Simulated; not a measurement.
# BN3H7Cl at 2 levels of theory: results, times and hardware

BN3H7Cl has 12 atoms, and is taken here as neutral and with spin multiplicity 1. A geometry optimisation at the B3LYP/def2-SVP level (109 basis functions) took 14 s, on 4 threads of an Arm Neoverse V2. Every run below took under five minutes.

Neighbour distances at the start: B–N 1.42 to 1.51 Å, Cl–H 1.34 Å, N–H 1.01 to 1.02 Å. No bond of normal length joins BN3H6 and HCl, which come within 2.25 Å. Geometry optimisation, run with an electronic-structure code. Settings: def2-SVP (109 functions). B3LYP took 14 s on 4 threads of an Arm Neoverse V2. Result: energy −653.38889 hartree, dipole 3.71 D.

Neighbour distances at the start: B–N 1.42 to 1.51 Å, Cl–H 1.34 Å, N–H 1.01 Å. No bond of normal length joins BN3H6 and HCl, which come within 2.24 Å. Geometry optimisation, run with an electronic-structure code. Settings: 6-31G* (93 functions). r²SCAN took 2.0 min on 2 threads of an Arm Neoverse V1. Result: energy −653.47557 hartree, dipole 9.18 D.

The B3LYP/def2-SVP run was launched with `dft run input.yaml --threads 4 --pin off --max-ram 5120MiB --backend cpu --events-out ev --progress --plain --runs-dir out`.

Times are wall-clock times, each measured once on a host shared with other jobs, which makes it rough. The times of the program are those of a development build of December 2026. Unless noted, its times include a search for a lower state from other starts. Results belong to these settings; their convergence is not shown here.
